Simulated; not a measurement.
# Ge2H5O: results and run times by method

Ge2H5O (SMILES [OH][GeH][GeH3]) has 8 atoms, and is taken here as neutral and with spin multiplicity 2. A run at the CCSD(T)/def2-TZVPP level (197 basis functions) needed 2.2 min, on 4 threads of an Intel Xeon 6975P-C (Granite Rapids). Every run below took under five minutes.

Neighbour distances: Ge–Ge 2.44 Å, Ge–O 1.79 Å, Ge–H 1.53 to 1.56 Å, O–H 0.96 Å. Single points, run with an electronic-structure code. Settings: unrestricted. Hardware for each run: 4 threads of an Intel Xeon 6975P-C (Granite Rapids).

| Method | Basis | Energy (hartree) | Correlation energy (hartree) | Dipole (D) | Wall time | Notes |
| --- | --- | --- | --- | --- | --- | --- |
| LDA | def2-TZVPP (197 functions) | −4225.36030 | – | – | 1.1 s |  |
| revPBE-D4 | def2-TZVPP (197 functions) | −4231.92832 | – | – | 1.8 s |  |
| B97M-V | def2-TZVPP (197 functions) | −4231.45863 | – | – | 6.0 s |  |
| r²SCAN-D4 | def2-TZVPP (197 functions) | −4232.20477 | – | 1.07 | 3.8 s | also forces |
| HSE06-D4 | def2-TZVPP (197 functions) | −4231.65199 | – | – | 3.6 s |  |
| PBE0-D4 | def2-TZVPP (197 functions) | −4231.65492 | – | – | 3.3 s |  |
| r²SCAN0-D4 | def2-TZVPP (197 functions) | −4232.15449 | – | – | 4.8 s |  |
| B2PLYP | def2-TZVPP (197 functions) | −4231.46661 | – | – | 4.7 s | 19 frozen orbitals |
| MP2 | def2-QZVPP (385 functions) | −4229.91617 | −1.28984 | – | 23 s | 19 frozen orbitals |
| RPA@PBE | def2-TZVPP (197 functions) | −4229.65599 | −1.19203 | – | 4.6 s | 19 frozen orbitals |
| CCSD(T) | def2-TZVPP (197 functions) | −4229.32975 | −0.79184 | – | 2.2 min | 19 frozen orbitals |

No ratio to LDA/def2-TZVPP is drawn for the higher levels, because of different settings or searches for a lower state.

The CCSD(T)/def2-TZVPP run was launched with `dft run in.yaml --threads 4 --pin off --events-out ev --progress --plain --max-ram 10444MiB`.

Times are wall-clock times, each measured once on a shared host, where other jobs can slow it. The times of the program are those of a development build of December 2026. Unless noted, its times include a search for a lower state from other starts. Results belong to these settings; their convergence is not shown here.
